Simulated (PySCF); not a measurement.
# Timings for C6H5BBrCl: B97-2 and PBE0

C6H5BBrCl (SMILES C=CC=CC#CB(Cl)Br) has 14 atoms, and is taken here as neutral and with spin multiplicity 1. An NMR calculation at the PBE0/pcSseg-1 level (209 basis functions) needed 33 s in PySCF, on 1 thread of an Arm Neoverse V1. Every run below took under a minute.

Neighbour distances include: B–Br 1.89 Å, B–Cl 1.73 Å, C–C 1.22 to 1.44 Å, B–C 1.49 Å. NMR calculations, run with PySCF 2.14.0 (with in-house routines). Settings: pcSseg-1 (209 functions); density fitting. Each one ran with 1 thread of an Arm Neoverse V1.

| Method | Mean C shielding (ppm) | Mean H shielding (ppm) | HOMO–LUMO gap (eV) | Wall time | Notes |
| --- | --- | --- | --- | --- | --- |
| B97-2 | 56.6 | 25.07 | 4.01 | 35 s | continuum solvent, acetone |
| PBE0 | 55.4 | 25.21 | 4.33 | 33 s |  |

No cost ratio is given, since the runs differ in settings.

Times are wall-clock times, each measured once on a shared host, where other jobs can slow it. The results hold for the settings shown, and need not be converged.
